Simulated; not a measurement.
# How long does CCSD(T) take for C5H11FO?

C5H11FO (SMILES CC(O)CC(C)F) has 18 atoms, and is taken here as neutral and with spin multiplicity 1. A run at the CCSD(T)/def2-SVP level (153 basis functions) needed 40 s, on 4 threads of an Arm Neoverse V2. Every run below took under a minute.

Neighbour distances include: C–F 1.41 Å, C–O 1.42 Å, C–C 1.51 to 1.54 Å, O–H 0.97 Å. Single points, computed with an electronic-structure code. Hardware for each run: 4 threads of an Arm Neoverse V2.

| Method | Basis | Energy (hartree) | Correlation energy (hartree) | Wall time | Notes |
| --- | --- | --- | --- | --- | --- |
| MP2 | def2-TZVPP (371 functions) | −371.55969 | −1.36277 | 7.8 s | 7 frozen orbitals |
| CCSD(T) | def2-SVP (153 functions) | −370.95723 | −1.19009 | 40 s | 7 frozen orbitals |

No ratio is drawn from the two times, since the runs differ in settings.

Another geometry was used too. Neighbour distances include: C–F 1.39 Å, C–O 1.41 Å, C–C 1.52 to 1.54 Å, O–H 0.97 Å. Single point, computed with an electronic-structure code. Settings: def2-SVP (153 functions); no search from other starts. r²SCAN-D4 took 1.6 s on 4 threads of an Arm Neoverse V2. Result: energy −371.74054 hartree.

The CCSD(T)/def2-SVP run was launched with `dft run input.yaml --threads 4 --pin off --max-ram 7830MiB --events-out events.jsonl --progress --plain --runs-dir runs`.

Each time is the wall time of a single run on a host shared with other jobs, which makes it rough. The program was a development build of December 2026, and later builds may differ in speed. Unless noted, its times include a search for a lower state from other starts. Results belong to these settings; their convergence is not shown here.
